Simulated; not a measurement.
What HF and r²SCAN cost for C8H4N2

C8H4N2 (SMILES C#Cc1ccnc(C#N)c1) has 14 atoms, and is taken here as neutral and with spin multiplicity 1. A run at the r²SCAN-D4/def2-SVP level (160 basis functions) took 6.0 s, on 2 threads of an Intel Xeon at 2.5 GHz (Skylake/Cascade Lake). Every run below took under ten seconds.

Neighbour distances: C–N 1.14 to 1.33 Å, C–C 1.20 to 1.42 Å, C–H 1.05 to 1.08 Å. Single points, computed with an electronic-structure code. Each one ran with 2 threads of an Intel Xeon at 2.5 GHz (Skylake/Cascade Lake).

Method     Basis                     Energy (hartree)  HOMO–LUMO gap (eV)  Wall time  Notes
r²SCAN-D4  def2-SVP (160 functions)  −416.11680        3.96                6.0 s      no search from other starts
HF         STO-3G (54 functions)     −408.90935        –                   1.1 s

No ratio is drawn from the two times, since the runs differ in settings.

The r²SCAN-D4/def2-SVP run was launched with:
    dft run input.yaml --threads 2 --pin off --max-ram 5220MiB --events-out events.jsonl --progress --plain --runs-dir runs

Each time is the wall time of a single run on a shared host, where other jobs can slow it. The program was a development build of December 2026, and later builds may differ in speed. Unless noted, its times include a search for a lower state from other starts. The results hold for the settings shown, and need not be converged.
